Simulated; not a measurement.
# The cost of calculations on B3H3O6

B3H3O6 (SMILES OB1OB(O)OB(O)O1) has 12 atoms, and is taken here as neutral and with spin multiplicity 1. A geometry optimisation at the PBE0-D4/def2-TZVP level (297 basis functions) took 43 s, on 4 threads of an Intel Xeon Platinum 8375C (Ice Lake). Every run below took under a minute.

Neighbour distances at the start: B–O 1.36 to 1.39 Å, O–H 0.97 Å. Geometry optimisations, computed with an electronic-structure code.
- PBE-D4 (def2-SVP, 141 functions): 16 s on 4 threads of an Arm Neoverse N1; energy −527.21996 hartree
- HF (6-31G*, 141 functions): 20 s on 4 threads of an Arm Neoverse N1; energy −525.48860 hartree
- PBE0-D4 (def2-TZVP, 297 functions): 43 s on 4 threads of an Intel Xeon Platinum 8375C (Ice Lake); energy −527.84418 hartree

No ratio to PBE-D4/def2-SVP is drawn for PBE0-D4/def2-TZVP, since the runs differ in hardware and settings.

The PBE0-D4/def2-TZVP run was launched with `dft run input.yaml --threads 4 --pin off --max-ram 10240MiB --backend cpu --events-out ev --progress --plain --runs-dir out`.

Times are wall-clock times, each measured once on a shared host, where other jobs can slow it. The program was a development build of December 2026, and later builds may differ in speed. Unless noted, its times include a search for a lower state from other starts. The results hold for the settings shown, and need not be converged.
